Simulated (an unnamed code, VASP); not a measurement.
The cost of calculations on BaBr2

The system is a crystal of composition BaBr2. A run at the G₀W₀@PBE level (3 atoms, 4×4×4 k mesh) took 29 s in the unnamed code, on one NVIDIA H100 GPU and 2 threads of an AMD EPYC 7R13 (Zen 3).

Cell: 3 atoms, space group Fm-3m, edges of 5.462 Å, angles of 60°, 38.42 Å³ per atom. Single points, computed with the unnamed code. Settings: no spin polarisation.

Method       Basis        k mesh  Gap (eV)  Pressure (GPa)  Wall time  Hardware                                            Notes
PBE          PAW, 420 eV  6×6×6   4.61      0.4             4.2 s      2 threads, Arm Neoverse N1                          also forces, stress and bands on a path
r²SCAN       PAW, 500 eV  4×4×4   5.21      0.0             1.4 s      4 threads, Arm Neoverse V1                          also forces and stress
HF           PAW, 420 eV  4×4×4   11.98     3.3             1.8 min    2 threads, Arm Neoverse N1                          also forces, stress and bands on a path
HSE06        PAW, 420 eV  4×4×4   5.72      0.1             92 s       2 threads, Arm Neoverse N1                          also forces, stress and bands on a path
PBE0         PAW, 420 eV  4×4×4   6.42      0.0             92 s       2 threads, Arm Neoverse N1                          also forces, stress and bands on a path
G₀W₀@PBE     PAW, 420 eV  4×4×4   6.65      –               29 s       1 × NVIDIA H100 + 2 threads, AMD EPYC 7R13 (Zen 3)  1226 empty bands; screening to 260 eV; contour deformation
G₀W₀@PBE0    PAW, 420 eV  4×4×4   7.33      –               37 s       1 × NVIDIA H100 + 2 threads, AMD EPYC 7R13 (Zen 3)  631 empty bands; screening to 180 eV; contour deformation
G₀W₀@r²SCAN  PAW, 500 eV  4×4×4   6.85      –               13 s       1 × NVIDIA H100 + 2 threads, AMD EPYC 7R13 (Zen 3)  631 empty bands; screening to 180 eV; contour deformation

At the same numerical settings on the same kind of machine, PBE0 took about 0.87 times as long as HF. A ratio under one can come from fewer iterations or a quieter host. No ratio to HF is drawn for G₀W₀@PBE, G₀W₀@PBE0 or G₀W₀@r²SCAN, since the runs differ in hardware and settings. The 6.65 eV of G₀W₀@PBE is a quasiparticle gap; its starting point has 4.61 eV.

Starting cell: 3 atoms, space group Fm-3m, edges of 5.353 Å, angles of 60°, 36.15 Å³ per atom. Relaxation of cell and atoms, run with VASP 6.6.1. Settings: plane waves to 550 eV with PAW (Ba_sv, Br); a 6×6×6 k mesh; no spin polarisation; r²SCAN with 1 MPI rank on an AMD EPYC 7R13 (Zen 3). Result: relaxed volume 38.89 Å³/atom, gap 5.12 eV.

Each step of the r²SCAN (VASP) run was launched with:
    mpirun -np 1 vasp_std > vasp.out

Times are wall-clock times, each measured once on a shared host, where other jobs can slow it. Other jobs may have used the GPU too. The unnamed code was a development build of December 2026, and later builds may differ in speed. Gaps are read on the k mesh, which can miss the band edges. The results hold for the settings shown, and need not be converged.
